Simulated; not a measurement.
# The cost of calculations on SnSiH3OF2

SnSiH3OF2 (SMILES F[SiH2][OH+][Sn][F]) has 8 atoms, and is taken here with a charge of +1 and with spin multiplicity 1. A run at the CCSD(T)/def2-SVP level (101 basis functions) needed 14 s, on 2 threads of an Arm Neoverse V1. Every run below took under a minute.

Neighbour distances include: Sn–F 1.96 Å, Sn–O 2.31 Å, Si–F 1.64 Å, Si–O 1.75 Å. Single points, computed with an electronic-structure code. Settings: core potential. Each run used 2 threads of an Arm Neoverse V1.

| Method | Basis | Energy (hartree) | Correlation energy (hartree) | Wall time | Notes |
| --- | --- | --- | --- | --- | --- |
| MP2 | def2-TZVPP (227 functions) | −779.00307 | −1.15651 | 6.9 s | 12 frozen orbitals |
| CCSD(T) | def2-SVP (101 functions) | −778.16154 | −0.78462 | 14 s | 12 frozen orbitals |

No cost ratio is given, since the runs differ in settings.

Another geometry was used too. Neighbour distances include: Sn–F 2.04 Å, Sn–O 2.48 Å, Si–F 1.63 Å, Si–O 1.68 Å. Single point, run with an electronic-structure code. Settings: def2-SVP (101 functions); no search from other starts; core potential. r²SCAN-D4 took 2.3 s on 2 threads of an Arm Neoverse V1. Result: energy −780.01257 hartree, HOMO–LUMO gap 4.50 eV.

The CCSD(T)/def2-SVP run was launched with `dft run input.yaml --threads 2 --pin off --max-ram 4350MiB --events-out events.jsonl --progress --plain --runs-dir runs`.

Times are wall-clock times, each measured once on a host shared with other jobs, which makes it rough. The times of the program are those of a development build of December 2026. Unless noted, its times include a search for a lower state from other starts. The results hold for the settings shown, and need not be converged.
